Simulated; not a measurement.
# The cost of calculations on ZrNH3OF2

ZrNH3OF2 has 8 atoms, and is taken here with a charge of +1 and with spin multiplicity 2. A run at the PBE0/def2-TZVPD level (224 basis functions) took 41 s, on 2 threads of an AMD EPYC (Zen 3).

Neighbour distances include: Zr–F 1.93 Å, Zr–O 1.92 Å, Zr–N 2.03 Å, O–H 0.96 Å. Single point, computed with an electronic-structure code. Settings: def2-TZVPD (224 functions); unrestricted; core potential. PBE0 took 41 s on 2 threads of an AMD EPYC (Zen 3). Result: energy −378.24233 hartree.

Another geometry was used too. Neighbour distances include: Zr–F 1.97 Å, Zr–O 1.82 Å, Zr–N 2.08 Å, O–H 1.00 Å. The geometry need not be a minimum. Single point, computed with an electronic-structure code. Settings: ANO-RCC-VTZP (230 functions); unrestricted. ωB97X-V took 28 s on 4 threads of an Arm Neoverse V2. Result: energy −3929.74753 hartree.

The PBE0/def2-TZVPD run was launched with `dft run input.yaml --threads 2 --pin off --max-ram 4350MiB --events-out events.jsonl --progress --plain --runs-dir runs`.

Each time is the wall time of a single run on a host shared with other jobs, which makes it rough. The program was a development build of December 2026, and later builds may differ in speed. Unless noted, its times include a search for a lower state from other starts. The results hold for the settings shown, and need not be converged.
